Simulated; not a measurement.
# Si8HO15 at 4 levels of theory: results, times and hardware

The system is a supercell of composition Si8HO15. A run at the HSE06 level (24 atoms, 1×1×1 shifted k mesh) needed 12 s, on 8 threads of an Intel Xeon 6975P-C (Granite Rapids), building on an earlier run. Every run below took under a minute.

Cell: 24 atoms, edges of 8.726, 8.726 and 7.186 Å, angles of 65.7°, 65.7° and 48.6°, 15.27 Å³ per atom. Single points with forces, computed with an electronic-structure code. Settings: a 1×1×1 shifted k mesh; spin-polarised; total moment held. Hardware for each run: 8 threads of an Intel Xeon 6975P-C (Granite Rapids).

| Method | Basis | Gap (eV) | Largest force (eV/Å) | Net moment (μB) | Wall time | Notes |
| --- | --- | --- | --- | --- | --- | --- |
| LDA | PAW (an earlier set), 420 eV | 1.03 | 0.548 | 1.00 | 1.3 s |  |
| PBE | PAW (an earlier set), 550 eV | 1.48 | 0.016 | 1.00 | 1.9 s |  |
| r²SCAN | PAW (an earlier set), 500 eV | 2.39 | 0.542 | 1.00 | 3.3 s |  |
| HSE06 | PAW (an earlier set), 420 eV | 2.88 | 0.628 | 1.00 | 12 s | started from an earlier run; also populations, field gradients and analysis of states |

No ratio to PBE is drawn for r²SCAN or HSE06, since the runs differ in settings. From LDA to HSE06 the gap goes from 1.03 to 2.88 eV.

The HSE06 run was launched with `dft run input.yaml --threads 8 --pin off --max-ram 18841MiB --backend cpu --events-out ev --progress --plain --runs-dir out`.

Each time is the wall time of a single run on a host shared with other jobs, which makes it rough. The times of the program are those of a development build of December 2026. With spin, its times can include a search for a lower state. Gaps lie between the cell's highest filled and lowest empty level on the k mesh. The 1×1×1 mesh is coarse, and a denser one would cost more. The results hold for the settings shown, and need not be converged.
